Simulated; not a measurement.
How long does r²SCAN take for TiPbS3?

The system is a crystal of composition TiPbS3. A relaxation of cell and atoms at the r²SCAN level (5 atoms, 6×6×6 k mesh) needed 5.7 min, on 2 threads of an Arm Neoverse N1, building on an earlier run. Every run below took under ten minutes.

Starting cell: 5 atoms, space group P4mm, edges of 4.542, 4.542 and 4.834 Å, angles of 90°, 19.94 Å³ per atom. Relaxation of cell and atoms, run with an electronic-structure code. Further output: DOS, Bader charges, populations and fields on a grid. Settings: plane waves to 500 eV with PAW; a 6×6×6 k mesh; no spin polarisation; started from an earlier run. r²SCAN took 5.7 min on 2 threads of an Arm Neoverse N1. Result: relaxed volume 24.53 Å³/atom, gap 0.45 eV.

Starting cell: 5 atoms, space group P4mm, edges of 4.423, 4.423 and 4.892 Å, angles of 90°, 19.14 Å³ per atom. Relaxation of cell and atoms, computed with an electronic-structure code. Settings: plane waves to 420 eV with PAW; a 4×4×4 k mesh; no spin polarisation. PBEsol took 30 s on 1 thread of an Intel Xeon Platinum 8488C (Sapphire Rapids). Result: relaxed volume 22.65 Å³/atom, gap 0.10 eV.

The r²SCAN run was launched with:
    dft run input.yaml --threads 2 --pin off --max-ram 2560MiB --backend cpu --events-out ev --progress --plain --runs-dir out

Times are wall-clock times, each measured once on a shared host, where other jobs can slow it. The program was a development build of December 2026, and later builds may differ in speed. Gaps are read on the k mesh, which can miss the band edges. The results hold for the settings shown, and need not be converged.
